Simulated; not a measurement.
What LDA and CCSD(T) cost for C2H6O2Te

C2H6O2Te (SMILES CC(O)(O)[TeH]) has 11 atoms, and is taken here as neutral and with spin multiplicity 1. A run at the CCSD(T)/def2-TZVPP level (258 basis functions) needed 6.5 min, on 4 threads of an Arm Neoverse V1. Every run below took under ten minutes.

Neighbour distances include: C–Te 2.26 Å, C–O 1.37 to 1.39 Å, C–C 1.51 Å, Te–H 1.66 Å. Single points, run with an electronic-structure code. Settings: core potential. Each run used 4 threads of an Arm Neoverse V1.

Method      Basis                       Energy (hartree)  Correlation energy (hartree)  HOMO–LUMO gap (eV)  Dipole (D)  Wall time  Notes
LDA         def2-TZVPP (258 functions)  −496.18557        –                             3.26                –           1.5 s
BLYP-D4     def2-TZVPP (258 functions)  −498.28208        –                             3.23                –           2.5 s
B97M-V      def2-TZVPP (258 functions)  −498.32690        –                             3.74                –           11 s
r²SCAN-D4   def2-TZVPP (258 functions)  −498.36985        –                             3.74                1.55        6.0 s      also forces
HSE06-D4    def2-TZVPP (258 functions)  −498.13203        –                             4.42                –           4.0 s
PBE0-D4     def2-TZVPP (258 functions)  −498.14557        –                             5.19                –           3.6 s
r²SCAN0-D4  def2-TZVPP (258 functions)  −498.30923        –                             5.46                –           5.5 s
B2PLYP      def2-TZVPP (258 functions)  −498.03283        –                             –                   –           8.0 s      8 frozen orbitals
MP2         def2-QZVPP (490 functions)  −497.56598        −1.52105                      –                   –           30 s       8 frozen orbitals
RPA@PBE     def2-TZVPP (258 functions)  −497.87709        −1.90590                      –                   –           8.0 s      8 frozen orbitals
CCSD(T)     def2-TZVPP (258 functions)  −497.37611        −1.34371                      –                   –           6.5 min    8 frozen orbitals

At the same numerical settings on the same kind of machine, B2PLYP/def2-TZVPP took about 5.3 times as long as LDA/def2-TZVPP, RPA@PBE/def2-TZVPP about 5.3 times and CCSD(T)/def2-TZVPP about 260 times. No ratio to LDA/def2-TZVPP is drawn for r²SCAN-D4/def2-TZVPP or MP2/def2-QZVPP, since the runs differ in settings.

Times are wall-clock times, each measured once on a shared host, where other jobs can slow it. The times of the program are those of a development build of December 2026. Unless noted, its times include a search for a lower state from other starts. The results hold for the settings shown, and need not be converged.
